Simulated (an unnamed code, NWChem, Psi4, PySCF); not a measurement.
# BH2F: results and run times by method

BH2F (SMILES [BH2-]F) has 4 atoms, and is taken here with a charge of −1 and with spin multiplicity 2.

Neighbour distances: B–F 1.50 Å, B–H 1.24 Å. Single points, computed with the unnamed code. Settings: STO-3G (12 functions); unrestricted. Each one ran with 1 thread of an AMD EPYC 7R43 (Zen 3).

| Method | Energy (hartree) | Correlation energy (hartree) | Wall time | Notes |
| --- | --- | --- | --- | --- |
| PBE | −123.78877 | – | 0.87 s |  |
| revPBE | −123.90337 | – | 0.81 s |  |
| r²SCAN | −123.89725 | – | 1.9 s |  |
| HF | −123.36601 | – | 0.10 s |  |
| B3LYP | −123.94030 | – | 0.93 s |  |
| HSE06 | −123.81447 | – | 1.1 s |  |
| PBE0 | −123.82029 | – | 0.93 s |  |
| B2PLYP | −123.76762 | – | 0.93 s | 2 frozen orbitals |
| MP2 | −123.40994 | −0.04393 | 0.10 s | 2 frozen orbitals |
| RPA@PBE | −123.46873 | −0.12011 | 1.0 s | 2 frozen orbitals |
| CCSD(T) | −123.42913 | −0.06312 | 0.18 s | 2 frozen orbitals |
| CCSDT | −123.42953 | −0.06352 | 0.47 s | 2 frozen orbitals |
| CCSDT(Q) | −123.42952 | −0.06351 | 0.71 s | 2 frozen orbitals |
| CCSDTQ | −123.42949 | −0.06349 | 31 s | 2 frozen orbitals |
| full CI | −123.42948 | – | 0.28 s | 2 frozen orbitals |

No ratio to PBE is drawn for the higher levels, because of different settings or searches for a lower state. CCSDTQ lies 0.36 millihartree below CCSD(T).

The geometry is the same as above. Single points, run with PySCF 2.14.0. Settings: STO-6G (12 functions); unrestricted. Each run used 1 thread of an Arm Neoverse V1.

| Method | Energy (hartree) | Correlation energy (hartree) | Notes |
| --- | --- | --- | --- |
| PBE | −124.98392 | – |  |
| r²SCAN | −125.09680 | – |  |
| B3LYP | −125.13810 | – |  |
| B2PLYP | −124.96147 | – | 2 frozen orbitals |
| MP2 | −124.59661 | −0.04376 | 2 frozen orbitals |
| CISD | −124.61349 | −0.06064 | 2 frozen orbitals |
| CCSD(T) | −124.61583 | −0.06298 | 2 frozen orbitals |
| CCSDT | −124.61622 | −0.06337 | 2 frozen orbitals |

The highest filled level lies above zero in at least one run, where the extra charge is then held only by the finite basis. CCSDT lies 0.39 millihartree below CCSD(T).

The geometry is the same as above. Single points, run with NWChem 7.3.0. Settings: unrestricted. Each one ran with 1 thread of an Intel Xeon 6975P-C (Granite Rapids).

| Method | Basis | Energy (hartree) | Correlation energy (hartree) | Notes |
| --- | --- | --- | --- | --- |
| BP86 | aug-cc-pVDZ (64 functions) | −125.91232 | – | also forces |
| PBE0 | aug-cc-pVDZ (64 functions) | −125.77588 | – | also forces |
| B2PLYP | def2-TZVP (74 functions) | −125.85944 | – | 2 frozen orbitals |
| MP2 | 6-31G** (38 functions) | −125.50648 | −0.26307 | 2 frozen orbitals; also forces |

The highest filled level lies above zero in at least one run, where the extra charge is then held only by the finite basis.

The geometry is the same as above. Single points, computed with Psi4 1.11. Settings: unrestricted.

| Method | Basis | Energy (hartree) | Correlation energy (hartree) | Hardware | Notes |
| --- | --- | --- | --- | --- | --- |
| BP86 | aug-cc-pVDZ (64 functions) | −125.91232 | – | 1 thread, Intel Xeon 6975P-C (Granite Rapids) |  |
| PBE0 | aug-cc-pVDZ (64 functions) | −125.77588 | – | 1 thread, Intel Xeon 6975P-C (Granite Rapids) | also forces |
| B2PLYP | def2-TZVP (74 functions) | −125.85943 | – | 1 thread, Intel Xeon Platinum 8488C (Sapphire Rapids) | 2 frozen orbitals; density fitting for correlation |
| MP2 | 6-31G** (38 functions) | −125.50648 | −0.26307 | 1 thread, AMD EPYC 7R43 (Zen 3) | 2 frozen orbitals |
| CCSD(T) | DZP (42 functions) | −125.57334 | −0.28364 | 1 thread, Intel Xeon 6975P-C (Granite Rapids) | 2 frozen orbitals; Cartesian functions |

No ratio to BP86/aug-cc-pVDZ is drawn for the higher levels, since the runs differ in hardware or settings. The highest filled level lies above zero in at least one run, where the extra charge is then held only by the finite basis.

The CCSD(T)/DZP run was launched with `psi4 -n 1 bfh2.in bfh2.out`.

Each time is the wall time of a single run on a host shared with other jobs, which makes it rough. The times of the unnamed code are those of a development build of December 2026. Unless noted, its times include a search for a lower state from other starts. The results hold for the settings shown, and need not be converged.
